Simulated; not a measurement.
# How long does CCSD(T) take for Si3H8?

Si3H8 has 11 atoms, and is taken here with a charge of −1 and with spin multiplicity 2. A run at the CCSD(T)/def2-SVP level (94 basis functions) took 12 s, on 1 thread of an Intel Xeon 6975P-C (Granite Rapids).

Neighbour distances: Si–Si 2.46 Å, Si–H 1.51 to 1.54 Å. Single points, run with an electronic-structure code. Settings: def2-SVP (94 functions); unrestricted. Each one ran with 1 thread of an Intel Xeon 6975P-C (Granite Rapids).
- PBE: 2.8 s; energy −872.51098 hartree
- HF: 1.4 s; energy −871.11998 hartree
- B3LYP: 2.8 s; energy −873.04829 hartree
- MP2 (15 frozen orbitals): 1.2 s; energy −871.44346 hartree, correlation energy −0.32348 hartree
- CCSD(T) (15 frozen orbitals): 12 s; energy −871.52719 hartree, correlation energy −0.40721 hartree

No ratio to PBE is drawn for B3LYP, MP2 or CCSD(T), because of different settings or searches for a lower state. MP2 gives 79 % of the correlation energy of CCSD(T).

The CCSD(T) run was launched with `dft run input.yaml --threads 1 --pin off --max-ram 3480MiB --events-out events.jsonl --progress --plain --runs-dir runs`.

Times are wall-clock times, each measured once on a shared host, where other jobs can slow it. The program was a development build of December 2026, and later builds may differ in speed. Unless noted, its times include a search for a lower state from other starts. The results hold for the settings shown, and need not be converged.
